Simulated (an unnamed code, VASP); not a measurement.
# How long does r²SCAN take for Al2SnS4?

The system is a crystal of composition Al2SnS4. A relaxation of cell and atoms at the r²SCAN+rVV10 level (7 atoms, 4×4×8 k mesh) needed 37 min in VASP, with 1 MPI rank on an Intel Xeon.

Starting cell: 7 atoms, space group P4/mmm, edges of 6.448, 6.448 and 3.185 Å, angles of 90°, 18.92 Å³ per atom. Relaxation of cell and atoms, computed with VASP 6.6.1. Settings: plane waves to 550 eV with PAW (Al, S, Sn_d); a 4×4×8 k mesh; no spin polarisation. r²SCAN+rVV10 took 37 min with 1 MPI rank on an Intel Xeon. Result: relaxed volume 19.39 Å³/atom, no gap.

The time of r²SCAN+rVV10 includes a first relaxation with PBE, which took 6.0 min.

Starting cell: 7 atoms, space group P1, edges of 6.518, 6.490 and 3.206 Å, angles of 89.4°, 89.2° and 90.8°, 19.37 Å³ per atom. Relaxation of cell and atoms, computed with the unnamed code. Further output: fields on a grid. Settings: plane waves to 420 eV with PAW; a 4×4×6 k mesh; no spin polarisation. PBEsol result: relaxed volume 22.56 Å³/atom, gap 1.24 eV.

Each step of the r²SCAN+rVV10 run was launched with `mpirun -np 1 vasp_std > vasp.out`.

Each time is the wall time of a single run on a host shared with other jobs, which makes it rough. Gaps are read on the k mesh, which can miss the band edges. The results hold for the settings shown, and need not be converged.
